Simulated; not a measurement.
# GaBSi2H4 at 2 levels of theory: results, times and hardware

GaBSi2H4 has 8 atoms, and is taken here as neutral and with spin multiplicity 1. A run at the r²SCAN-D4/def2-SVP level (102 basis functions) finished in 2.2 s, on 1 thread of an Intel Xeon 6975P-C (Granite Rapids). Every run below took under ten seconds.

Neighbour distances: Si–Si 2.22 Å, B–Si 2.00 Å, B–H 1.19 to 1.24 Å. No bond of normal length joins BSi2H3, Ga and H, which come within 2.20 Å. Single points, run with an electronic-structure code. Hardware for each run: 1 thread of an Intel Xeon 6975P-C (Granite Rapids).

| Method | Basis | Energy (hartree) | HOMO–LUMO gap (eV) | Wall time | Notes |
| --- | --- | --- | --- | --- | --- |
| r²SCAN-D4 | def2-SVP (102 functions) | −2530.41459 | 1.34 | 2.2 s | no search from other starts |
| HF | STO-3G (45 functions) | −2498.44836 | – | 2.3 s |  |

No ratio is drawn from the two times, since the runs differ in settings.

The r²SCAN-D4/def2-SVP run was launched with `dft run input.yaml --threads 1 --pin off --max-ram 2610MiB --events-out events.jsonl --progress --plain --runs-dir runs`.

Each time is the wall time of a single run on a shared host, where other jobs can slow it. The program was a development build of December 2026, and later builds may differ in speed. Unless noted, its times include a search for a lower state from other starts. The results hold for the settings shown, and need not be converged.
